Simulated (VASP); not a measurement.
# What PBE and r²SCAN cost for K4Sn

The system is a crystal of composition K4Sn. A run at the r²SCAN level (5 atoms, 6×6×6 k mesh) finished in 14 min in VASP, with 1 MPI rank on an Intel Xeon.

Cell: 5 atoms, space group Im-3m, edges of 7.336 Å, angles of 109.5°, 60.78 Å³ per atom. Single points, run with VASP 6.6.1. Settings: a 6×6×6 k mesh; no spin polarisation.

| Method | Basis | Gap (eV) | Pressure (GPa) | Wall time | Hardware |
| --- | --- | --- | --- | --- | --- |
| PBE | PAW (K_sv, Sn_d), 520 eV | none | 0.0 | 3.2 min | 1 MPI rank, Intel Xeon 6975P-C (Granite Rapids) |
| PBEsol | PAW (K_sv, Sn_d), 520 eV | none | −0.3 | 3.0 min | 1 MPI rank, Intel Xeon 6975P-C (Granite Rapids) |
| r²SCAN | PAW (K_sv, Sn_d), 550 eV | none | −0.1 | 14 min | 1 MPI rank, Intel Xeon |

No ratio to PBE is drawn for r²SCAN, since the runs differ in hardware and settings. The time of r²SCAN includes a first step with PBE, which took 3.7 min.

Each step of the r²SCAN run was launched with `mpirun -np 1 vasp_std > vasp.out`.

Times are wall-clock times, each measured once on a shared host, where other jobs can slow it. Results belong to these settings; their convergence is not shown here.
